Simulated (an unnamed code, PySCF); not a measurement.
# What CCSD(T) cost for GaAsH3Cl3

GaAsH3Cl3 (SMILES [Cl][Ga-]([Cl])([Cl])[AsH3+]) has 8 atoms, and is taken here as neutral and with spin multiplicity 1. A run at the CCSD(T)/def2-TZVPP level (264 basis functions) needed 8.0 min in the unnamed code, on 4 threads of an Arm Neoverse V1.

Neighbour distances: Ga–As 2.61 Å, Ga–Cl 2.15 Å, As–H 1.50 Å. Single points, computed with the unnamed code. Each one ran with 4 threads of an Arm Neoverse V1.

| Method | Basis | Energy (hartree) | Correlation energy (hartree) | HOMO–LUMO gap (eV) | Dipole (D) | Wall time | Notes |
| --- | --- | --- | --- | --- | --- | --- | --- |
| LDA | def2-TZVPP (264 functions) | −5532.54909 | – | 5.06 | – | 1.8 s |  |
| revPBE-D4 | def2-TZVPP (264 functions) | −5542.79061 | – | 5.27 | – | 3.3 s |  |
| B97M-V | def2-TZVPP (264 functions) | −5542.21122 | – | 5.96 | – | 16 s |  |
| r²SCAN-D4 | def2-TZVPP (264 functions) | −5543.24291 | – | 5.90 | 5.75 | 8.5 s | also forces |
| HSE06-D4 | def2-TZVPP (264 functions) | −5542.35558 | – | 6.80 | – | 7.5 s |  |
| PBE0-D4 | def2-TZVPP (264 functions) | −5542.37791 | – | 7.57 | – | 7.5 s |  |
| r²SCAN0-D4 | def2-TZVPP (264 functions) | −5543.19649 | – | 8.02 | – | 12 s |  |
| B2PLYP | def2-TZVPP (264 functions) | −5542.21826 | – | – | – | 10 s | 33 frozen orbitals |
| MP2 | def2-QZVPP (478 functions) | −5539.69958 | −1.65805 | – | – | 37 s | 33 frozen orbitals |
| RPA@PBE | def2-TZVPP (264 functions) | −5539.53858 | −1.71191 | – | – | 7.5 s | 33 frozen orbitals |
| CCSD(T) | def2-TZVPP (264 functions) | −5539.08623 | −1.16747 | – | – | 8.0 min | 33 frozen orbitals |

With matching settings and hardware, B2PLYP/def2-TZVPP took about 5.6 times as long as LDA/def2-TZVPP, RPA@PBE/def2-TZVPP about 4.2 times and CCSD(T)/def2-TZVPP about 270 times. No ratio to LDA/def2-TZVPP is drawn for r²SCAN-D4/def2-TZVPP or MP2/def2-QZVPP, since the runs differ in settings.

Another geometry was used too. Neighbour distances: Ga–As 2.59 Å, Ga–Cl 2.15 Å, As–H 1.50 Å. Single points, run with PySCF 2.14.0. Settings: def2-TZVPP (264 functions); density fitting. Hardware for each run: 2 threads of an AMD EPYC 7R43 (Zen 3).

| Method | Energy (hartree) | HOMO–LUMO gap (eV) | Dipole (D) | Notes |
| --- | --- | --- | --- | --- |
| PBE-D4 | −5542.15733 | 5.24 | 5.44 |  |
| r²SCAN-D4 | −5543.24423 | 5.94 | 5.66 |  |
| PBE0-D4 | −5542.37899 | 7.60 | 5.69 |  |
| PBE-QIDH | −5541.36208 | – | – | 43 frozen orbitals |

The CCSD(T)/def2-TZVPP run was launched with `dft run in.yaml --threads 4 --pin off --events-out ev --progress --plain --max-ram 11315MiB`.

Times are wall-clock times, each measured once on a shared host, where other jobs can slow it. The unnamed code was a development build of December 2026, and later builds may differ in speed. Unless noted, its times include a search for a lower state from other starts. Results belong to these settings; their convergence is not shown here.
